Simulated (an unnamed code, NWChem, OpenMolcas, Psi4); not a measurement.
# What PBE and CCSD(T) cost for BaF

BaF (SMILES [F][Ba]) has 2 atoms, and is taken here as neutral and with spin multiplicity 4, which need not be its ground state. A run at the CCSD(T)/def2-TZVP level (71 basis functions) took 22 s in the unnamed code, on 1 thread of an Arm Neoverse V1.

Neighbour distances: Ba–F 2.15 Å. Single points, computed with the unnamed code. Settings: def2-TZVP (71 functions); unrestricted; core potential. Hardware for each run: 1 thread of an Arm Neoverse V1.

| Method | Energy (hartree) | Correlation energy (hartree) | Wall time | Notes |
| --- | --- | --- | --- | --- |
| BLYP | −125.11898 | – | 60 s |  |
| PBE | −125.07412 | – | 43 s |  |
| r²SCAN | −125.12276 | – | 83 s |  |
| HF | −124.41823 | – | 5.1 s |  |
| B3LYP | −125.15961 | – | 81 s |  |
| HSE06 | −125.04913 | – | 59 s |  |
| PBE0 | −125.05376 | – | 45 s |  |
| B2PLYP | −124.99692 | – | 1.7 min | 1 frozen orbital |
| MP2 | −124.76185 | −0.34361 | 9.0 s | 1 frozen orbital |
| RPA@PBE | −124.99421 | −0.60701 | 53 s | 1 frozen orbital |
| CCSD(T) | −124.79900 | −0.38077 | 22 s | 1 frozen orbital |

No ratio to PBE is drawn for the higher levels, because of different settings or searches for a lower state. MP2 gives 90 % of the correlation energy of CCSD(T).

The geometry is the same as above. Single points, run with Psi4 1.11. Settings: def2-TZVP (71 functions); unrestricted; core potential. Each run used 1 thread of an Intel Xeon at 2.5 GHz (Skylake/Cascade Lake).

| Method | Energy (hartree) | Correlation energy (hartree) | Dipole (D) | Notes |
| --- | --- | --- | --- | --- |
| PBE | −125.07412 | – | 0.50 |  |
| r²SCAN | −125.12283 | – | 0.68 | also forces |
| HF | −124.41823 | – | 3.61 | also forces |
| B3LYP | −125.15961 | – | 0.71 |  |
| DSD-PBEP86 | −124.88756 | – | – | 1 frozen orbital; density fitting for correlation |
| MP2 | −124.76185 | −0.34361 | – | 1 frozen orbital |
| MP3 | −124.78512 | −0.36689 | – | 1 frozen orbital |
| CCSD(T) | −124.79900 | −0.38077 | – | 1 frozen orbital |

MP2 gives 90 % of the correlation energy of CCSD(T). The T1 diagnostic reaches 0.054, so coupled cluster is less dependable here than usual.

The geometry is the same as above. Single points, computed with OpenMolcas 26.06. Settings: def2-TZVP (71 functions); core potential. Each run used 1 thread of an AMD EPYC 9R45 (Zen 5).

| Method | Energy (hartree) | Dipole (D) | Notes |
| --- | --- | --- | --- |
| PBE | −125.07412 | 0.50 | unrestricted |
| r²SCAN | −125.12269 | 0.68 | unrestricted |
| HF | −124.41823 | 3.61 | unrestricted |
| PBE0 | −125.05376 | 0.72 | unrestricted |
| CCSD(T) | −124.79892 | – | 1 frozen orbital; restricted open-shell |

The geometry is the same as above. Single points, run with NWChem 7.3.0. Settings: def2-TZVP (71 functions); unrestricted; core potential. Hardware for each run: 1 thread of an Intel Xeon Platinum 8259CL (Cascade Lake).

| Method | Energy (hartree) | Correlation energy (hartree) | Dipole (D) | Notes |
| --- | --- | --- | --- | --- |
| HF | −124.41823 | – | 3.61 |  |
| PBE0 | −125.05376 | – | 0.73 |  |
| MP2 | −124.76185 | −0.34361 | – | 1 frozen orbital |
| CCSD(T) | −124.79900 | −0.38077 | – | 1 frozen orbital |

No ratio to HF is drawn for PBE0, MP2 or CCSD(T), since the runs differ in settings. MP2 gives 90 % of the correlation energy of CCSD(T).

The CCSD(T) (unnamed code) run was launched with `dft run input.yaml --threads 1 --pin off --max-ram 3480MiB --events-out events.jsonl --progress --plain --runs-dir runs`.

Times are wall-clock times, each measured once on a shared host, where other jobs can slow it. The times of the unnamed code are those of a development build of December 2026. Unless noted, its times include a search for a lower state from other starts. The results hold for the settings shown, and need not be converged.
